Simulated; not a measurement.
# CH2AlBCl: results and run times by method

CH2AlBCl (SMILES C=[B][Al+][Cl]) has 6 atoms, and is taken here with a charge of +1 and with spin multiplicity 1. A run at the CCSD(T)/def2-TZVP level (148 basis functions) took 43 s, on 1 thread of an Intel Xeon at 2.5 GHz (Skylake/Cascade Lake). Every run below took under a minute.

Neighbour distances: Al–Cl 2.02 Å, Al–B 2.02 Å, B–C 1.39 Å, C–H 1.10 Å. Single points, computed with an electronic-structure code. Each run used 1 thread of an Intel Xeon at 2.5 GHz (Skylake/Cascade Lake).
- PBE0 (def2-TZVPD, 181 functions; also forces): 13 s; energy −766.17759 hartree, HOMO–LUMO gap 3.58 eV
- CCSD(T) (def2-TZVP, 148 functions; 12 frozen orbitals): 43 s; energy −765.43938 hartree, correlation energy −0.53418 hartree

No ratio is drawn from the two times, since the runs differ in settings.

Another geometry was used too. Neighbour distances: Al–Cl 1.98 Å, Al–B 1.99 Å, B–C 1.38 Å, C–H 1.08 to 1.09 Å. Single point, computed with an electronic-structure code. Settings: def2-SVP (74 functions); no search from other starts. r²SCAN-D4 took 3.6 s on 1 thread of an Intel Xeon at 2.5 GHz (Skylake/Cascade Lake). Result: energy −766.11640 hartree, HOMO–LUMO gap 2.19 eV.

The CCSD(T)/def2-TZVP run was launched with `dft run input.yaml --threads 1 --pin off --max-ram 2610MiB --events-out events.jsonl --progress --plain --runs-dir runs`.

Times are wall-clock times, each measured once on a host shared with other jobs, which makes it rough. The times of the program are those of a development build of December 2026. Unless noted, its times include a search for a lower state from other starts. The results hold for the settings shown, and need not be converged.
